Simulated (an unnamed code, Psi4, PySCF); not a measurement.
What CCSD(T) cost for SnNH2F3

SnNH2F3 (SMILES [NH2][Sn]([F])([F])[F]) has 7 atoms, and is taken here as neutral and with spin multiplicity 1. A run at the CCSD(T)/def2-TZVPP level (202 basis functions) finished in 2.4 min in the unnamed code, on 4 threads of an Arm Neoverse V2.

Neighbour distances: Sn–F 1.89 to 1.90 Å, Sn–N 1.98 Å, N–H 1.01 Å. Single points, computed with the unnamed code. Settings: core potential. Each one ran with 4 threads of an Arm Neoverse V2.

Method      Basis                       Energy (hartree)  Correlation energy (hartree)  HOMO–LUMO gap (eV)  Dipole (D)  Wall time  Notes
BLYP-D4     def2-TZVPP (202 functions)  −569.97868        –                             4.04                –           1.4 s
revPBE-D4   def2-TZVPP (202 functions)  −569.99137        –                             4.22                –           1.4 s
B97M-V      def2-TZVPP (202 functions)  −569.94047        –                             4.76                –           6.5 s
r²SCAN-D4   def2-TZVPP (202 functions)  −569.98795        –                             4.77                3.74        3.5 s      also forces
HSE06-D4    def2-TZVPP (202 functions)  −569.69705        –                             5.92                –           2.2 s
PBE0-D4     def2-TZVPP (202 functions)  −569.71345        –                             6.70                –           2.1 s
r²SCAN0-D4  def2-TZVPP (202 functions)  −569.90514        –                             7.12                –           3.5 s
PBE-QIDH    def2-TZVPP (202 functions)  −569.47492        –                             –                   –           4.1 s      8 frozen orbitals
MP2         def2-QZVPP (370 functions)  −569.15741        −1.58781                      –                   –           12 s       8 frozen orbitals
RPA@PBE     def2-TZVPP (202 functions)  −569.35037        −1.88527                      –                   –           4.3 s      8 frozen orbitals
CCSD(T)     def2-TZVPP (202 functions)  −568.86585        −1.31826                      –                   –           2.4 min    8 frozen orbitals

On like hardware and at like settings, PBE-QIDH/def2-TZVPP took about 3.0 times as long as BLYP-D4/def2-TZVPP, RPA@PBE/def2-TZVPP about 3.2 times and CCSD(T)/def2-TZVPP about 110 times. No ratio to BLYP-D4/def2-TZVPP is drawn for r²SCAN-D4/def2-TZVPP or MP2/def2-QZVPP, since the runs differ in settings.

Neighbour distances: Sn–F 1.89 to 1.90 Å, Sn–N 1.98 Å, N–H 1.01 Å. Single points, computed with PySCF 2.14.0. Settings: def2-TZVPP (202 functions); core potential. Hardware for each run: 1 thread of an AMD EPYC (Zen 3).

Method     Energy (hartree)  Correlation energy (hartree)  HOMO–LUMO gap (eV)  Dipole (D)  Notes
PBE-D4     −569.71100        –                             4.15                3.67
r²SCAN-D4  −569.98794        –                             4.77                3.75
PBE0-D4    −569.71347        –                             6.71                3.79
B2PLYP     −569.65184        –                             –                   –           8 frozen orbitals
MP2        −568.83139        −1.28380                      –                   –           8 frozen orbitals

No ratio to PBE-D4 is drawn for the higher levels, since the runs differ in settings.

Neighbour distances: Sn–F 1.89 to 1.90 Å, Sn–N 1.98 Å, N–H 1.01 Å. Single points, computed with Psi4 1.11. Settings: density fitting; core potential. Hardware for each run: 2 threads of an Intel Xeon Platinum 8259CL (Cascade Lake).

Method     Basis                       Energy (hartree)  Correlation energy (hartree)  HOMO–LUMO gap (eV)  Dipole (D)  Notes
PBE-D4     def2-TZVPP (202 functions)  −569.71110        –                             4.14                3.67
r²SCAN-D4  def2-TZVPP (202 functions)  −569.98816        –                             4.76                3.75
ωB97M-V    def2-TZVPP (202 functions)  −569.91830        –                             11.18               3.75
MP2        def2-QZVPP (370 functions)  −569.15678        −1.58741                      –                   –           8 frozen orbitals; density fitting for correlation
CCSD(T)    def2-TZVPP (202 functions)  −568.86635        −1.31894                      –                   –           8 frozen orbitals; density fitting for correlation

No ratio to PBE-D4/def2-TZVPP is drawn for the higher levels, since the runs differ in settings.

The CCSD(T)/def2-TZVPP (unnamed code) run was launched with:
    dft run in.yaml --threads 4 --pin off --events-out ev --progress --plain --max-ram 10444MiB

Times are wall-clock times, each measured once on a shared host, where other jobs can slow it. The unnamed code was a development build of December 2026, and later builds may differ in speed. Unless noted, its times include a search for a lower state from other starts. The results hold for the settings shown, and need not be converged.
